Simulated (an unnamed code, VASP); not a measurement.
# Timings for Ga8Si8C8N8: PBE, HSE06 and more

The system is an interface cell of composition Ga8Si8C8N8. A run at the HSE06 level (32 atoms, 3×4×1 k mesh) took 39 s in the unnamed code, on one NVIDIA H100 GPU and 4 threads of an AMD EPYC 7R13 (Zen 3).

Cell: 32 atoms, edges of 5.048, 3.076 and 21.868 Å, angles of 90°. Single points with forces, populations and analysis of states, computed with the unnamed code. Settings: a 3×4×1 k mesh; no spin polarisation. Each one ran with one NVIDIA H100 GPU and 4 threads of an AMD EPYC 7R13 (Zen 3).
- r²SCAN (plane waves to 500 eV with PAW): 7.8 s; gap 2.50 eV, largest force 0.099 eV/Å
- HSE06 (plane waves to 420 eV with PAW): 39 s; gap 3.22 eV, largest force 0.126 eV/Å

No ratio is drawn from the two times, since the runs differ in settings.

Another structure of this composition: 32 atoms, edges of 3.220, 5.239 and 21.743 Å, angles of 90°. Single point with forces, stress and fields on a grid, run with VASP 6.6.1. Settings: plane waves to 520 eV with PAW (C, Ga_d, N, Si); an 8×6×2 k mesh; no spin polarisation; PBE. Result: gap 1.86 eV, largest force 0.019 eV/Å.

Another structure of this composition, at the start: 32 atoms, edges of 3.183, 5.184 and 25.063 Å, angles of 90°, 59.5° and 90°. Relaxation of the atoms and part of the cell, computed with the unnamed code. Further output: populations and fields on a grid. Settings: plane waves to 500 eV with PAW; an 8×5×1 k mesh; no spin polarisation. r²SCAN took 2.2 min on 4 threads of an Intel Xeon 6975P-C (Granite Rapids). Result: gap 2.35 eV.

The HSE06 run was launched with `dft run in.yaml --threads 4 --pin off --max-ram 61750MiB --runs-dir r --events-out ev --progress --plain --backend cuda --devices 0, --max-vram 37GiB`.

Each time is the wall time of a single run on a host shared with other jobs, which makes it rough. Other jobs may have used the GPU too. The times of the unnamed code are those of a development build of December 2026. Gaps lie between the cell's highest filled and lowest empty level on the k mesh. Results belong to these settings; their convergence is not shown here.
